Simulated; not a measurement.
# How long does r²SCAN take for TlBr3?

The system is a crystal of composition TlBr3. A relaxation of cell and atoms at the r²SCAN level (8 atoms, 6×6×6 k mesh) finished in 6.4 min, on 1 thread of an Intel Xeon Platinum 8488C (Sapphire Rapids). Every run below took under ten minutes.

Starting cell: 8 atoms, space group Pm-3n, edges of 7.270 Å, angles of 90°, 48.02 Å³ per atom. Relaxations of cell and atoms, run with an electronic-structure code. Settings: a 6×6×6 k mesh; no spin polarisation.

| Method | Basis | Relaxed volume (Å³/atom) | Gap (eV) | Wall time | Hardware | Notes |
| --- | --- | --- | --- | --- | --- | --- |
| PBE | PAW, 420 eV | 29.20 | none | 49 s | 1 thread, AMD EPYC 9R45 (Zen 5) |  |
| r²SCAN | PAW, 500 eV | 28.13 | none | 6.4 min | 1 thread, Intel Xeon Platinum 8488C (Sapphire Rapids) | also fields on a grid |

No cost ratio is given, since the runs differ in hardware and settings.

The r²SCAN run was launched with `dft run input.yaml --threads 1 --pin off --max-ram 2560MiB --backend cpu --events-out ev --progress --plain --runs-dir out`.

Each time is the wall time of a single run on a host shared with other jobs, which makes it rough. The times of the program are those of a development build of December 2026. Results belong to these settings; their convergence is not shown here.
